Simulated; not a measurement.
# What PBE and CCSD(T) cost for CH4BNS

CH4BNS has 8 atoms, and is taken here as neutral and with spin multiplicity 1. A run at the CCSD(T)/def2-TZVPP level (191 basis functions) finished in 51 s, on 2 threads of an Arm Neoverse V2.

Neighbour distances include: B–S 1.83 Å, C–N 1.26 Å, B–N 1.32 Å, S–H 1.34 to 1.40 Å. Single points, run with an electronic-structure code. Settings: def2-TZVPP (191 functions). Each one ran with 2 threads of an Arm Neoverse V2.
- PBE-D4: 1.9 s; energy −517.95003 hartree
- r²SCAN-D4: 4.0 s; energy −518.16932 hartree
- B3LYP-D4: 2.5 s; energy −518.30150 hartree
- PBE0-D4: 2.2 s; energy −517.97926 hartree, HOMO–LUMO gap 3.77 eV
- ωB97M-V: 7.5 s; energy −518.17815 hartree
- CCSD(T) (8 frozen orbitals): 51 s; energy −517.51803 hartree, correlation energy −0.72790 hartree

On like hardware and at like settings, r²SCAN-D4 took about 2.1 times as long as PBE-D4, ωB97M-V about 4.0 times and CCSD(T) about 27 times.

The CCSD(T) run was launched with `dft run in.yaml --threads 2 --pin off --events-out ev --progress --plain --max-ram 4352MiB`.

Each time is the wall time of a single run on a shared host, where other jobs can slow it. The times of the program are those of a development build of December 2026. Unless noted, its times include a search for a lower state from other starts. Results belong to these settings; their convergence is not shown here.
